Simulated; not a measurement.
# C2H6O2Si2 at 8 levels of theory: results, times and hardware

C2H6O2Si2 (SMILES O[SiH2]O[SiH]1C=C1) has 12 atoms, and is taken here as neutral and with spin multiplicity 1. A run at the CCSD(T)/def2-TZVPP level (292 basis functions) needed 6.0 min, on 4 threads of an Arm Neoverse V1. Every run below took under ten minutes.

Neighbour distances include: Si–O 1.63 to 1.64 Å, Si–C 1.79 Å, C–C 1.35 Å, Si–H 1.48 Å. Single points, computed with an electronic-structure code. Hardware for each run: 4 threads of an Arm Neoverse V1.

| Method | Basis | Energy (hartree) | Correlation energy (hartree) | HOMO–LUMO gap (eV) | Dipole (D) | Wall time | Notes |
| --- | --- | --- | --- | --- | --- | --- | --- |
| PBE-D4 | def2-TZVPP (292 functions) | −808.88512 | – | 4.74 | 1.33 | 3.5 s | also forces |
| r²SCAN-D4 | def2-TZVPP (292 functions) | −809.27824 | – | 5.25 | 1.34 | 7.0 s | also forces |
| B3LYP-D4 | def2-TZVPP (292 functions) | −809.50911 | – | 6.63 | 1.24 | 7.0 s | also forces |
| PBE0-D4 | def2-TZVPP (292 functions) | −808.95153 | – | 7.06 | – | 4.6 s |  |
| ωB97X-V | def2-TZVPP (292 functions) | −809.28240 | – | 11.68 | – | 11 s |  |
| B2PLYP | def2-TZVPP (292 functions) | −809.04427 | – | – | – | 8.0 s | 14 frozen orbitals |
| MP2 | def2-QZVPP (548 functions) | −808.15464 | −1.09292 | – | – | 35 s | 14 frozen orbitals |
| CCSD(T) | def2-TZVPP (292 functions) | −808.12936 | −1.09762 | – | – | 6.0 min | 14 frozen orbitals |

At the same numerical settings on the same kind of machine, r²SCAN-D4/def2-TZVPP took about 2.0 times as long as PBE-D4/def2-TZVPP, and B3LYP-D4/def2-TZVPP about 2.0 times. No ratio to PBE-D4/def2-TZVPP is drawn for the other higher levels, since the runs differ in settings.

The CCSD(T)/def2-TZVPP run was launched with `dft run in.yaml --threads 4 --pin off --events-out ev --progress --plain --max-ram 10444MiB`.

Times are wall-clock times, each measured once on a host shared with other jobs, which makes it rough. The times of the program are those of a development build of December 2026. Unless noted, its times include a search for a lower state from other starts. Results belong to these settings; their convergence is not shown here.
